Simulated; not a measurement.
# The cost of calculations on RuSi47O96

The system is a supercell of composition RuSi47O96. A run at the HSE06 level (144 atoms, 1×1×1 k mesh) took 67 s, on one NVIDIA H100 GPU and 4 threads of an AMD EPYC 7R13 (Zen 3), building on an earlier run.

Cell: 144 atoms, edges of 11.362, 14.372 and 14.189 Å, angles of 90°, 90° and 108.4°, 15.27 Å³ per atom. Single points with forces, run with an electronic-structure code. Settings: no spin polarisation. Each one ran with one NVIDIA H100 GPU and 4 threads of an AMD EPYC 7R13 (Zen 3).

| Method | Basis | k mesh | Gap (eV) | Largest force (eV/Å) | Wall time | Notes |
| --- | --- | --- | --- | --- | --- | --- |
| PBE | PAW (an earlier set), 420 eV | 2×2×2 shifted | 1.13 | 0.022 | 30 s | started from an earlier run; also populations and analysis of states |
| r²SCAN | PAW (an earlier set), 500 eV | 1×1×1 | 1.52 | 0.454 | 8.1 s |  |
| HSE06 | PAW (an earlier set), 420 eV | 1×1×1 | 3.09 | 0.800 | 67 s | started from an earlier run; also populations and analysis of states |

No ratio to PBE is drawn for r²SCAN or HSE06, since the runs differ in settings.

Each time is the wall time of a single run on a shared host, where other jobs can slow it. Other jobs may have used the GPU too. The program was a development build of December 2026, and later builds may differ in speed. Gaps lie between the cell's highest filled and lowest empty level on the k mesh. Results belong to these settings; their convergence is not shown here.
